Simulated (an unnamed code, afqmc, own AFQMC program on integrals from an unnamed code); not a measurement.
# The cost of calculations on ScCl2

ScCl2 has 3 atoms, and is taken here as neutral and with spin multiplicity 4, which need not be its ground state.

Neighbour distances: Sc–Cl 2.53 Å. Single points, computed with the unnamed code. Settings: unrestricted.

| Method | Basis | Energy (hartree) | Correlation energy (hartree) | Wall time | Hardware | Notes |
| --- | --- | --- | --- | --- | --- | --- |
| PBE | def2-TZVP (119 functions) | −1680.51639 | – | 43 s | 1 thread, AMD EPYC 7R13 (Zen 3) |  |
| r²SCAN | def2-TZVP (119 functions) | −1681.02211 | – | 2.4 min | 1 thread, AMD EPYC 7R13 (Zen 3) |  |
| B3LYP | def2-TZVP (119 functions) | −1681.16152 | – | 55 s | 1 thread, AMD EPYC 7R13 (Zen 3) |  |
| PBE0 | def2-TZVP (119 functions) | −1680.62126 | – | 54 s | 1 thread, AMD EPYC 7R13 (Zen 3) |  |
| B2PLYP | def2-TZVP (119 functions) | −1680.61766 | – | 81 s | 1 thread, AMD EPYC 7R13 (Zen 3) | 19 frozen orbitals |
| CCSD(T) | def2-TZVPP (148 functions) | −1679.27845 | −0.45689 | 28 s | 1 × NVIDIA H100 + 1 thread, AMD EPYC 7R13 (Zen 3) | 19 frozen orbitals |

No ratio to PBE/def2-TZVP is drawn for the higher levels, because of different hardware or settings or searches for a lower state.

The geometry is the same as above. Single point, run with afqmc (an in-house AFQMC program). Settings: def2-TZVP (119 functions); unrestricted; 17 correlated electrons; integrals made beforehand. AFQMC/CISD (phaseless, with the CISD trial state; statistical error 0.24 millihartree) result: energy −1679.26557 hartree.

A busy host probably lengthened the run of AFQMC/CISD.

Neighbour distances at the start: Sc–Cl 1.15 to 2.16 Å. Geometry optimisation, run with the unnamed code. Settings: def2-SVP (67 functions); unrestricted. PBE0 took 38 s on one NVIDIA H100 GPU and 1 thread of an AMD EPYC 7R13 (Zen 3). Result: energy −1680.21097 hartree, dipole 3.00 D.

The AFQMC/CISD/def2-TZVP run was launched with `afqmc ham --method phaseless --trial cisd --walkers 1500 --populations 20 --least-time 60 --time-step 0.005 --steps-per-block 50 --equilibration-blocks 40 --max-blocks 4000 --target-error 0.00024 --factor-cut 1e-05 --start spin_pure --seed 1163 --release-times 0.24,0.6,1.2,1.8,2.6 --release-step 0.04 --release-every 4 --taylor-order 6`.

Each time is the wall time of a single run on a shared host, where other jobs can slow it. Other jobs may have used the GPU too. The times of the unnamed code are those of a development build of December 2026. Unless noted, its times include a search for a lower state from other starts. Results belong to these settings; their convergence is not shown here.
